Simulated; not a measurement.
Co2O2 at 10 levels of theory: results, times and hardware

Co2O2 has 4 atoms, and is taken here with a charge of −1 and with spin multiplicity 2. A run at the CCSD(T)/def2-SVPD level (114 basis functions) took 3.2 min, on 4 threads of an Intel Xeon at 2.5 GHz, building on an earlier run.

Neighbour distances: Co–Co 2.17 Å, Co–O 1.78 to 1.81 Å. Single points, run with an electronic-structure code. Settings: unrestricted; no search from other starts. Each one ran with 4 threads of an Intel Xeon at 2.5 GHz.

Method     Basis                       Energy (hartree)  Correlation energy (hartree)  Wall time  Notes
PBE-D4     def2-TZVPD (176 functions)  −2915.55726       –                             27 s       started from an earlier run
r²SCAN-D4  def2-TZVPD (176 functions)  −2916.04667       –                             93 s       started from an earlier run
HF         6-31G (72 functions)        −2911.93429       –                             23 s
B3LYP-D4   def2-TZVPD (176 functions)  −2916.19468       –                             95 s       started from an earlier run
PBE0-D4    def2-TZVPD (176 functions)  −2915.47749       –                             53 s       started from an earlier run
ωB97X-V    def2-TZVPD (176 functions)  −2915.71862       –                             1.7 min    started from an earlier run
PBE-QIDH   def2-TZVPD (176 functions)  −2915.07979       –                             91 s       12 frozen orbitals; started from an earlier run
MP2        def2-TZVPD (176 functions)  −2914.07254       −1.51738                      64 s       12 frozen orbitals; started from an earlier run
RPA@PBE    def2-TZVPD (176 functions)  −2914.63487       −2.61695                      21 s       12 frozen orbitals; started from an earlier run
CCSD(T)    def2-SVPD (114 functions)   −2913.13627       −1.11411                      3.2 min    12 frozen orbitals; started from an earlier run

No ratio to PBE-D4/def2-TZVPD is drawn for the higher levels, because of different settings or a start from an earlier run. The highest filled level lies above zero in at least one run, where the extra charge is then held only by the finite basis. ⟨S²⟩ of the unrestricted determinant reaches 3.82, against 0.75 for a pure spin state. The T1 diagnostic reaches 0.052, so coupled cluster is less dependable here than usual.

The CCSD(T)/def2-SVPD run was launched with:
    dft run in.yaml --threads 4 --pin off --events-out ev --progress --plain --max-ram 3916MiB

Each time is the wall time of a single run on a host shared with other jobs, which makes it rough. The program was a development build of December 2026, and later builds may differ in speed. The results hold for the settings shown, and need not be converged.
